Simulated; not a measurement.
# C10H22Se: results and run times by method

C10H22Se has 33 atoms, and is taken here with a charge of −1 and with spin multiplicity 2. A run at the PBE0-D4/def2-SVP level (282 basis functions) needed 20 s, on 4 threads of an Arm Neoverse V1, building on an earlier run.

Neighbour distances: C–Se 1.98 Å, C–C 1.53 to 1.54 Å, C–H 1.11 to 1.12 Å. No bond of normal length joins C10H21Se and H, which come within 2.06 Å. Single points, run with an electronic-structure code. Settings: def2-SVP (282 functions); unrestricted; no search from other starts; started from an earlier run. Hardware for each run: 4 threads of an Arm Neoverse V1.
- PBE-D4: 13 s; energy −2794.35145 hartree
- PBE0-D4: 20 s; energy −2794.51110 hartree

No ratio is drawn from the two times, because of a start from an earlier run. The highest filled level lies above zero in at least one run, where the extra charge is then held only by the finite basis.

The PBE0-D4 run was launched with `dft run in.yaml --threads 4 --pin off --events-out ev --progress --plain --max-ram 6963MiB`.

Times are wall-clock times, each measured once on a host shared with other jobs, which makes it rough. The program was a development build of December 2026, and later builds may differ in speed. The results hold for the settings shown, and need not be converged.
